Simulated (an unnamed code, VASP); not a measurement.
Timings for Sn16CSe16: PBE, PBE0 and more

The system is a supercell of composition Sn16CSe16. A run at the PBE0 level (33 atoms, 1×1×1 k mesh) took 5.9 min in VASP, on one NVIDIA H100 GPU and 4 MPI ranks on an AMD EPYC 7R13 (Zen 3).

Cell: 33 atoms, edges of 11.812, 8.416 and 9.117 Å, angles of 90°, 27.46 Å³ per atom. Single points with forces and stress, computed with VASP 6.6.1. Settings: plane waves to 520 eV with PAW (C, Se, Sn_d); a 1×1×1 k mesh; no spin polarisation.

Method  Gap (eV)  Pressure (GPa)  Largest force (eV/Å)  Wall time  Hardware                                              Notes
PBE     0.93      2.8             0.034                 4.8 min    1 MPI rank, Intel Xeon Platinum 8375C (Ice Lake)
PBE0    2.15      0.6             0.413                 5.9 min    1 × NVIDIA H100 + 4 MPI ranks, AMD EPYC 7R13 (Zen 3)  PRECFOCK = Fast; also fields on a grid

No cost ratio is given, since the runs differ in hardware and settings. The gap is 1.22 eV wider with PBE0 than with PBE. The time of PBE0 includes a first step with PBE, which took 2.4 min. A busy host probably lengthened the run of PBE0.

Cell: 33 atoms, edges of 11.812, 8.416 and 9.117 Å, angles of 90°, 27.46 Å³ per atom. Its atoms' positions may differ from those above. Single points with forces, computed with the unnamed code. Settings: no spin polarisation. Hardware for each run: one NVIDIA H100 GPU and 2 threads of an AMD EPYC 7R13 (Zen 3).

Method  Basis                         k mesh         Gap (eV)  Largest force (eV/Å)
PBE     PAW (an earlier set), 420 eV  2×2×2 shifted  0.16      0.381
r²SCAN  PAW (an earlier set), 500 eV  1×1×1 shifted  0.60      0.262

Each step of the PBE0 run was launched with:
    mpirun -np 4 vasp_gam > vasp.out

Times are wall-clock times, each measured once on a host shared with other jobs, which makes it rough. Other jobs may have used the GPU too. Gaps lie between the cell's highest filled and lowest empty level on the k mesh. The 1×1×1 mesh is coarse, and a denser one would cost more. The results hold for the settings shown, and need not be converged.
